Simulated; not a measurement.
# Timings for AsP: PBE, G₀W₀@PBE and more

The system is a crystal of composition AsP. A run at the G₀W₀@PBE level (4 atoms, 3×3×2 k mesh) took 2.6 min, on 4 threads of an AMD EPYC (Zen 3).

Cell: 4 atoms, space group C2/m, edges of 5.719, 5.719 and 4.542 Å, angles of 88.1°, 88.1° and 35.5°, 21.56 Å³ per atom. Single points with forces and stress, run with an electronic-structure code. Settings: no spin polarisation.

| Method | Basis | k mesh | Gap (eV) | Pressure (GPa) | Largest force (eV/Å) | Wall time | Hardware | Notes |
| --- | --- | --- | --- | --- | --- | --- | --- | --- |
| PBE | PAW, 420 eV | 6×6×4 | 0.04 | 2.4 | 0.297 | 3.1 s | 4 threads, Arm Neoverse N1 |  |
| r²SCAN | PAW, 500 eV | 8×8×6 | 0.12 | 0.8 | 0.049 | 33 s | 2 threads, Arm Neoverse N1 | also bands on a path |
| HSE06 | PAW, 420 eV | 6×6×4 | 0.44 | −0.1 | 0.134 | 7.2 min | 2 threads, Arm Neoverse N1 | also bands on a path and fields on a grid |
| PBE0 | PAW, 420 eV | 6×6×4 | 1.06 | −0.2 | 0.163 | 7.1 min | 2 threads, Arm Neoverse N1 | also bands on a path |

No ratio to PBE is drawn for r²SCAN, HSE06 or PBE0, since the runs differ in hardware and settings. From PBE to HSE06 the gap goes from 0.04 to 0.44 eV.

Another cell: 4 atoms, space group C2/m, edges of 5.917, 5.917 and 4.651 Å, angles of 92.2°, 92.2° and 34.5°, 23.07 Å³ per atom. Single points, computed with an electronic-structure code. Settings: no spin polarisation.

| Method | Basis | k mesh | Gap (eV) | Pressure (GPa) | Largest force (eV/Å) | Wall time | Hardware | Notes |
| --- | --- | --- | --- | --- | --- | --- | --- | --- |
| PBE | PAW, 420 eV | 6×6×4 | 0.07 | 0.1 | 0.112 | 12 s | 1 thread, Arm Neoverse N1 | also forces and stress |
| G₀W₀@PBE | PAW, 500 eV | 3×3×2 | 1.30 | – | – | 2.6 min | 4 threads, AMD EPYC (Zen 3) | 345 empty bands; screening to 220 eV; contour deformation |

No ratio is drawn from the two times, since the runs differ in hardware and settings. The 1.30 eV of G₀W₀@PBE is a quasiparticle gap; its starting point has 0.83 eV.

Starting cell: 4 atoms, space group C2/m, edges of 5.570, 5.570 and 4.124 Å, angles of 88.9°, 88.9° and 37.4°, 19.40 Å³ per atom. Relaxations of cell and atoms, run with an electronic-structure code. Settings: an 8×8×6 k mesh; no spin polarisation. Each one ran with 2 threads of an Arm Neoverse N1.

| Method | Basis | Relaxed volume (Å³/atom) | Gap (eV) | Wall time |
| --- | --- | --- | --- | --- |
| PBE-D4 | PAW, 420 eV | 19.45 | none | 37 s |
| r²SCAN+rVV10 | PAW, 500 eV | 21.56 | 0.09 | 5.0 min |

No cost ratio is given, since the runs differ in settings.

The G₀W₀@PBE run was launched with `dft run input.yaml --threads 4 --pin off --max-ram 12288MiB --backend cpu --events-out ev --progress --plain --runs-dir out`.

Each time is the wall time of a single run on a shared host, where other jobs can slow it. The program was a development build of December 2026, and later builds may differ in speed. Gaps are read on the k mesh, which can miss the band edges. The results hold for the settings shown, and need not be converged.
